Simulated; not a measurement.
# C7H4N2O: results and run times by method

C7H4N2O (SMILES C#Cc1ccnc(C=O)n1) has 14 atoms, and is taken here as neutral and with spin multiplicity 1. A run at the r²SCAN-D4/def2-SVP level (160 basis functions) finished in 7.2 s, on 2 threads of an Intel Xeon at 2.5 GHz (Skylake/Cascade Lake). Every run below took under ten seconds.

Neighbour distances: C–O 1.20 Å, C–N 1.32 to 1.33 Å, C–C 1.20 to 1.49 Å, C–H 1.05 to 1.11 Å. Single points, computed with an electronic-structure code. Each one ran with 2 threads of an Intel Xeon at 2.5 GHz (Skylake/Cascade Lake).

| Method | Basis | Energy (hartree) | HOMO–LUMO gap (eV) | Wall time | Notes |
| --- | --- | --- | --- | --- | --- |
| r²SCAN-D4 | def2-SVP (160 functions) | −453.19446 | 2.92 | 7.2 s | no search from other starts |
| HF | STO-3G (54 functions) | −445.33207 | – | 1.6 s |  |

No cost ratio is given, since the runs differ in settings.

The r²SCAN-D4/def2-SVP run was launched with `dft run input.yaml --threads 2 --pin off --max-ram 5220MiB --events-out events.jsonl --progress --plain --runs-dir runs`.

Times are wall-clock times, each measured once on a host shared with other jobs, which makes it rough. The program was a development build of December 2026, and later builds may differ in speed. Unless noted, its times include a search for a lower state from other starts. Results belong to these settings; their convergence is not shown here.
